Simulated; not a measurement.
# What PBE and CCSD(T) cost for Be2F3

Be2F3 has 5 atoms, and is taken here as neutral and with spin multiplicity 4, which need not be its ground state. A run at the CCSD(T)/def2-TZVPP level (131 basis functions) finished in 78 s, on 4 threads of an Arm Neoverse V1, building on an earlier run.

Neighbour distances: Be–F 1.54 to 1.58 Å. Single points, run with an electronic-structure code. Settings: unrestricted; no search from other starts. Each one ran with 4 threads of an Arm Neoverse V1.

| Method | Basis | Energy (hartree) | Correlation energy (hartree) | Wall time | Notes |
| --- | --- | --- | --- | --- | --- |
| PBE-D4 | def2-TZVP (131 functions) | −328.78298 | – | 1.3 s | started from an earlier run |
| revPBE-D4 | def2-TZVP (131 functions) | −329.02254 | – | 1.3 s | started from an earlier run |
| B97M-V | def2-TZVP (131 functions) | −329.04638 | – | 6.0 s | started from an earlier run |
| r²SCAN-D4 | def2-TZVP (131 functions) | −328.98893 | – | 3.3 s | started from an earlier run |
| HF | STO-3G (25 functions) | −323.03290 | – | 0.20 s |  |
| HSE06-D4 | def2-TZVP (131 functions) | −328.76483 | – | 1.8 s | started from an earlier run |
| PBE0-D4 | def2-TZVP (131 functions) | −328.77971 | – | 2.1 s | started from an earlier run |
| r²SCAN0-D4 | def2-TZVP (131 functions) | −328.93799 | – | 3.6 s | started from an earlier run |
| MP2 | def2-TZVP (131 functions) | −328.54034 | −0.83446 | 1.4 s | 3 frozen orbitals; started from an earlier run |
| RPA@PBE | def2-TZVP (131 functions) | −329.01865 | −1.37161 | 2.2 s | 3 frozen orbitals; started from an earlier run |
| CCSD(T) | def2-TZVPP (131 functions) | −328.59525 | −0.88937 | 78 s | 3 frozen orbitals; started from an earlier run |

No ratio to PBE-D4/def2-TZVP is drawn for the higher levels, because of different settings or a start from an earlier run. The T1 diagnostic reaches 0.046, so coupled cluster is less dependable here than usual.

The CCSD(T)/def2-TZVPP run was launched with `dft run in.yaml --threads 4 --pin off --events-out ev --progress --plain --max-ram 3916MiB`.

Each time is the wall time of a single run on a shared host, where other jobs can slow it. The program was a development build of December 2026, and later builds may differ in speed. Results belong to these settings; their convergence is not shown here.
